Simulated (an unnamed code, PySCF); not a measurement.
# Timings for C4H9PS: CCSD(T) and more

C4H9PS (SMILES CC1C[PH](=S)C1) has 15 atoms, and is taken here as neutral and with spin multiplicity 1. A run at the CCSD(T)/def2-SVP level (137 basis functions) finished in 19 s in the unnamed code, on 4 threads of an Arm Neoverse V2.

Neighbour distances include: P–S 1.93 Å, C–P 1.85 Å, C–C 1.52 to 1.55 Å, P–H 1.40 Å. NMR calculations with field gradients, run with PySCF 2.14.0 (with in-house routines). Settings: density fitting. Hardware for each run: 1 thread of an Arm Neoverse V1.
- BLYP (pcSseg-1, 161 functions): mean C shielding 137.8 ppm, mean H shielding 29.28 ppm, HOMO–LUMO gap 5.00 eV
- HCTH407 (pcSseg-0, 80 functions; continuum solvent, methanol): mean C shielding 152.2 ppm, mean H shielding 30.68 ppm, HOMO–LUMO gap 5.63 eV
- PBE0 (pcSseg-1, 161 functions; also fields on a grid): mean C shielding 150.0 ppm, mean H shielding 29.24 ppm, HOMO–LUMO gap 7.09 eV

No ratio to BLYP/pcSseg-1 is drawn for PBE0/pcSseg-1, since the runs differ in settings.

Another geometry was used too. Neighbour distances include: P–S 1.95 Å, C–P 1.87 Å, C–C 1.53 to 1.56 Å, P–H 1.44 Å. Single points, computed with the unnamed code. Each run used 4 threads of an Arm Neoverse V2.
- MP2 (def2-TZVPP, 334 functions; 14 frozen orbitals): 10 s; energy −896.08504 hartree, correlation energy −1.01995 hartree
- CCSD(T) (def2-SVP, 137 functions; 14 frozen orbitals): 19 s; energy −895.54399 hartree, correlation energy −0.91710 hartree

No cost ratio is given, since the runs differ in settings.

Another geometry was used too. Neighbour distances include: P–S 1.93 Å, C–P 1.85 Å, C–C 1.52 to 1.54 Å, P–H 1.40 Å. Single point, run with the unnamed code. Settings: def2-SVP (137 functions); no search from other starts. r²SCAN-D4 took 1.9 s on 4 threads of an Arm Neoverse V2. Result: energy −896.89599 hartree.

The CCSD(T)/def2-SVP run was launched with `dft run input.yaml --threads 4 --pin off --max-ram 7830MiB --events-out events.jsonl --progress --plain --runs-dir runs`.

Times are wall-clock times, each measured once on a host shared with other jobs, which makes it rough. The unnamed code was a development build of December 2026, and later builds may differ in speed. Unless noted, its times include a search for a lower state from other starts. Results belong to these settings; their convergence is not shown here.
